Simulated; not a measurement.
# How long does r²SCAN take for Ru2Rh?

The system is a crystal of composition Ru2Rh. A relaxation of cell and atoms at the r²SCAN level (3 atoms, 16×16×16 k mesh) finished in 7.0 min, on 1 thread of an Arm Neoverse V2. Every run below took under ten minutes.

Starting cell: 3 atoms, space group Immm, edges of 2.680, 3.790 and 4.641 Å, angles of 114.1°, 106.8° and 90°, 13.61 Å³ per atom. Relaxation of cell and atoms, run with an electronic-structure code. Settings: plane waves to 500 eV with PAW; a 16×16×16 k mesh; no spin polarisation. r²SCAN took 7.0 min on 1 thread of an Arm Neoverse V2. Result: relaxed volume 13.59 Å³/atom, no gap.

Starting cell: 3 atoms, space group Immm, edges of 2.699, 3.817 and 4.675 Å, angles of 114.1°, 106.8° and 90°, 13.90 Å³ per atom. Relaxation of cell and atoms, computed with an electronic-structure code. Further output: fields on a grid. Settings: plane waves to 420 eV with PAW; a 16×16×16 k mesh; no spin polarisation. PBE took 91 s on 1 thread of an Intel Xeon 6975P-C (Granite Rapids). Result: relaxed volume 13.88 Å³/atom, no gap.

The r²SCAN run was launched with `dft run input.yaml --threads 1 --pin off --max-ram 2560MiB --backend cpu --events-out ev --progress --plain --runs-dir out`.

Each time is the wall time of a single run on a shared host, where other jobs can slow it. The program was a development build of December 2026, and later builds may differ in speed. The results hold for the settings shown, and need not be converged.
